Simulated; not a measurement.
# BaSrYNbO6: results and run times by method

The system is a periodic cell of composition BaSrYNbO6. A run at the r²SCAN level (20 atoms, 4×4×3 k mesh) needed 68 s, on 2 threads of an Arm Neoverse V2.

Cell: 20 atoms, space group P-1, edges of 5.978, 5.984 and 8.458 Å, angles of 90.2°, 15.13 Å³ per atom. Single points with forces, stress, populations and field gradients, computed with an electronic-structure code. Settings: a 4×4×3 k mesh. Each run used 2 threads of an Arm Neoverse V2.

| Method | Basis | Gap (eV) | Pressure (GPa) | Largest force (eV/Å) | Wall time | Notes |
| --- | --- | --- | --- | --- | --- | --- |
| PBE+SOC | fully relativistic PAW, 420 eV | 3.17 | −2.2 | 0.012 | 7.3 min | noncollinear spin |
| r²SCAN | PAW, 500 eV | 3.60 | −4.9 | 0.166 | 68 s | no spin polarisation |

No cost ratio is given, since the runs differ in settings.

The r²SCAN run was launched with `dft run input.yaml --threads 2 --pin off --max-ram 5120MiB --backend cpu --events-out ev --progress --plain --runs-dir out`.

Times are wall-clock times, each measured once on a host shared with other jobs, which makes it rough. The program was a development build of December 2026, and later builds may differ in speed. With spin, its times can include a search for a lower state. Gaps are read on the k mesh, which can miss the band edges. Results belong to these settings; their convergence is not shown here.
